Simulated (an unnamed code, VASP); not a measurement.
# Timings for GaSi23O47: PBE, HSE06 and more

The system is a supercell of composition GaSi23O47 with a charge of +1 per cell. A run at the HSE06 level (71 atoms, 1×1×1 shifted k mesh) took 12 s in the unnamed code, on one NVIDIA GB200 GPU and 8 threads of an Arm Neoverse V2.

Cell: 71 atoms, edges of 9.902, 9.902 and 10.886 Å, angles of 90°, 90° and 120°, 13.02 Å³ per atom. Single points with forces, populations and analysis of states, run with the unnamed code. Settings: a 1×1×1 shifted k mesh; no spin polarisation; symmetry off.

| Method | Basis | Gap (eV) | Largest force (eV/Å) | Wall time | Hardware |
| --- | --- | --- | --- | --- | --- |
| LDA | PAW, 420 eV | 5.22 | 0.479 | 2.7 s | 1 × NVIDIA H100 + 4 threads, AMD EPYC 7R13 (Zen 3) |
| PBE | PAW, 420 eV | 5.38 | 0.274 | 2.8 s | 1 × NVIDIA H100 + 4 threads, AMD EPYC 7R13 (Zen 3) |
| r²SCAN | PAW, 500 eV | 6.08 | 0.397 | 4.9 s | 1 × NVIDIA H100 + 4 threads, AMD EPYC 7R13 (Zen 3) |
| HSE06 | PAW, 420 eV | 7.28 | 0.572 | 12 s | 1 × NVIDIA GB200 + 8 threads, Arm Neoverse V2 |
| PBE0 | PAW, 420 eV | 8.06 | 0.585 | 16 s | 1 × NVIDIA H100 + 4 threads, AMD EPYC 7R13 (Zen 3) |

No ratio to PBE is drawn for r²SCAN, HSE06 or PBE0, because of different hardware or settings or a GPU on a shared host. From PBE to HSE06 the gap goes from 5.38 to 7.28 eV.

Another structure of this composition: 71 atoms, edges of 10.042, 10.042 and 11.019 Å, angles of 90°, 90° and 120°, 13.55 Å³ per atom. Single points with forces and stress, computed with VASP 6.6.1. Settings: a 1×1×1 k mesh; no spin polarisation.

| Method | Basis | Largest force (eV/Å) | Hardware | Notes |
| --- | --- | --- | --- | --- |
| PBE | PAW (Ga_d, O, Si), 520 eV | 0.060 | 1 MPI rank, AMD EPYC (Zen 5) | also fields on a grid |
| r²SCAN | PAW (Ga_d, O, Si), 580 eV | 0.387 | 1 MPI rank, Intel Xeon | also fields on a grid |
| HSE06 | PAW (Ga_d, O, Si), 520 eV | 0.526 | 1 × NVIDIA H100 + 4 MPI ranks, AMD EPYC 7R13 (Zen 3) | PRECFOCK = Fast |

The HSE06 (unnamed code) run was launched with `dft run in.yaml --threads 8 --pin off --max-ram 118750MiB --runs-dir r --events-out ev --progress --plain --backend cuda --devices 0, --max-vram 170GiB`.

Times are wall-clock times, each measured once on a shared host, where other jobs can slow it. Other jobs may have used the GPU too. The times of the unnamed code are those of a development build of December 2026. Gaps lie between the cell's highest filled and lowest empty level on the k mesh. The 1×1×1 mesh is coarse, and a denser one would cost more. The results hold for the settings shown, and need not be converged.
